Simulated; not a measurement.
Si2O2 at 10 levels of theory: results, times and hardware

Si2O2 has 4 atoms, and is taken here as neutral and with spin multiplicity 1. A geometry optimisation at the CCSD(T)/cc-pV(T+d)Z level (138 basis functions) took 8.9 min, on 1 thread of an Intel Xeon at 2.3 GHz. Every run below took under ten minutes.

Neighbour distances at the start: Si–Si 2.42 Å, Si–O 1.69 Å. Geometry optimisations, run with an electronic-structure code. Settings: cc-pV(T+d)Z (138 functions). Hardware for each run: 1 thread of an Intel Xeon at 2.3 GHz.

Method   Energy (hartree)  Correlation energy (hartree)  Wall time  Notes
LDA      −726.26845        –                             16 s
PBE      −729.17128        –                             17 s
r²SCAN   −729.49097        –                             89 s
HF       −727.78908        –                             32 s
B3LYP    −729.65524        –                             37 s
PBE0     −729.21380        –                             23 s
MP2      −728.43925        −0.65374                      60 s       12 frozen orbitals
CCSD(T)  −728.48165        −0.69522                      8.9 min    12 frozen orbitals

No ratio to PBE is drawn for the higher levels, because of different settings or possibly different numbers of steps. A busy host probably lengthened the runs of PBE and B3LYP.

Another geometry was used too. Neighbour distances: Si–Si 2.44 Å, Si–O 1.69 Å. Single points, run with an electronic-structure code. Settings: def2-TZVP (136 functions); no search from other starts; started from an earlier run. Each run used 4 threads of an Arm Neoverse V1.

Method   Energy (hartree)  Correlation energy (hartree)  HOMO–LUMO gap (eV)  Wall time  Notes
BLYP-D4  −729.62239        –                             2.68                0.80 s
RPA@PBE  −728.74282        −1.01381                      –                   1.6 s      12 frozen orbitals

No cost ratio is given, because of a start from an earlier run.

The CCSD(T)/cc-pV(T+d)Z run was launched with:
    dft run input.yaml --threads 1 --pin off --max-ram 8192MiB --backend cpu --events-out ev --progress --plain --runs-dir out

Each time is the wall time of a single run on a host shared with other jobs, which makes it rough. The program was a development build of December 2026, and later builds may differ in speed. Unless noted, its times include a search for a lower state from other starts. Results belong to these settings; their convergence is not shown here.
